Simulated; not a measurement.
# CH4F2SiSn at 4 levels of theory: results, times and hardware

CH4F2SiSn (SMILES C[Si](F)(F)[SnH]) has 9 atoms, and is taken here as neutral and with spin multiplicity 1. A run at the CCSD(T)/def2-SVP level (106 basis functions) finished in 8.7 s, on 2 threads of an Intel Xeon 6975P-C (Granite Rapids).

Neighbour distances include: Sn–Si 2.66 Å, Si–F 1.63 Å, Si–C 1.86 Å, Sn–H 1.78 Å. Single points, computed with an electronic-structure code. Settings: core potential. Each one ran with 2 threads of an Intel Xeon 6975P-C (Granite Rapids).
- PBE0 (def2-TZVPD, 252 functions; also forces): 6.3 s; energy −743.87817 hartree, HOMO–LUMO gap 3.16 eV, dipole 2.86 D
- MP2 (def2-TZVPP, 241 functions; 12 frozen orbitals): 5.1 s; energy −742.70345 hartree, correlation energy −1.09825 hartree
- CCSD(T) (def2-SVP, 106 functions; 12 frozen orbitals): 8.7 s; energy −741.93861 hartree, correlation energy −0.75500 hartree

No ratio to PBE0/def2-TZVPD is drawn for MP2/def2-TZVPP or CCSD(T)/def2-SVP, since the runs differ in settings.

Another geometry was used too. Neighbour distances include: Sn–Si 2.64 Å, Si–F 1.62 Å, Si–C 1.91 Å, Sn–H 1.79 Å. Single point, computed with an electronic-structure code. Settings: def2-SVP (106 functions); no search from other starts; core potential. r²SCAN-D4 took 1.5 s on 2 threads of an Intel Xeon 6975P-C (Granite Rapids). Result: energy −743.75726 hartree, HOMO–LUMO gap 1.72 eV.

The CCSD(T)/def2-SVP run was launched with `dft run input.yaml --threads 2 --pin off --max-ram 4350MiB --events-out events.jsonl --progress --plain --runs-dir runs`.

Times are wall-clock times, each measured once on a shared host, where other jobs can slow it. The program was a development build of December 2026, and later builds may differ in speed. Unless noted, its times include a search for a lower state from other starts. Results belong to these settings; their convergence is not shown here.
